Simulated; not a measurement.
# The cost of calculations on C2H5FGeO

C2H5FGeO (SMILES C[C](=O)[GeH2][F]) has 10 atoms, and is taken here as neutral and with spin multiplicity 1. A run at the CCSD(T)/def2-TZVPP level (242 basis functions) took 4.0 min, on 4 threads of an Arm Neoverse V1. Every run below took under five minutes.

Neighbour distances include: Ge–F 1.75 Å, Ge–C 2.01 Å, C–O 1.20 Å, C–C 1.49 Å. Single points, run with an electronic-structure code. Each run used 4 threads of an Arm Neoverse V1.

| Method | Basis | Energy (hartree) | Correlation energy (hartree) | HOMO–LUMO gap (eV) | Dipole (D) | Wall time | Notes |
| --- | --- | --- | --- | --- | --- | --- | --- |
| BLYP-D4 | def2-TZVPP (242 functions) | −2331.43730 | – | 3.35 | – | 1.9 s |  |
| revPBE-D4 | def2-TZVPP (242 functions) | −2331.20083 | – | 3.32 | – | 2.1 s |  |
| B97M-V | def2-TZVPP (242 functions) | −2330.97673 | – | 3.99 | – | 9.5 s |  |
| r²SCAN-D4 | def2-TZVPP (242 functions) | −2331.28795 | – | 3.76 | 0.70 | 5.0 s | also forces |
| HSE06-D4 | def2-TZVPP (242 functions) | −2330.87819 | – | 5.05 | – | 3.6 s |  |
| LC-ωPBE | def2-TZVPP (242 functions) | −2330.99625 | – | 10.95 | – | 3.0 s |  |
| PBE0-D4 | def2-TZVPP (242 functions) | −2330.89009 | – | 5.84 | – | 3.2 s |  |
| PBE-QIDH | def2-TZVPP (242 functions) | −2330.52249 | – | – | – | 6.5 s | 13 frozen orbitals |
| MP2 | def2-QZVPP (467 functions) | −2329.89213 | −1.39121 | – | – | 26 s | 13 frozen orbitals |
| RPA@PBE | def2-TZVPP (242 functions) | −2330.03458 | −1.66808 | – | – | 6.0 s | 13 frozen orbitals |
| CCSD(T) | def2-TZVPP (242 functions) | −2329.57361 | −1.12681 | – | – | 4.0 min | 13 frozen orbitals |

On like hardware and at like settings, PBE-QIDH/def2-TZVPP took about 3.3 times as long as BLYP-D4/def2-TZVPP, RPA@PBE/def2-TZVPP about 3.1 times and CCSD(T)/def2-TZVPP about 120 times. No ratio to BLYP-D4/def2-TZVPP is drawn for r²SCAN-D4/def2-TZVPP or MP2/def2-QZVPP, since the runs differ in settings.

Each time is the wall time of a single run on a shared host, where other jobs can slow it. The times of the program are those of a development build of December 2026. Unless noted, its times include a search for a lower state from other starts. Results belong to these settings; their convergence is not shown here.
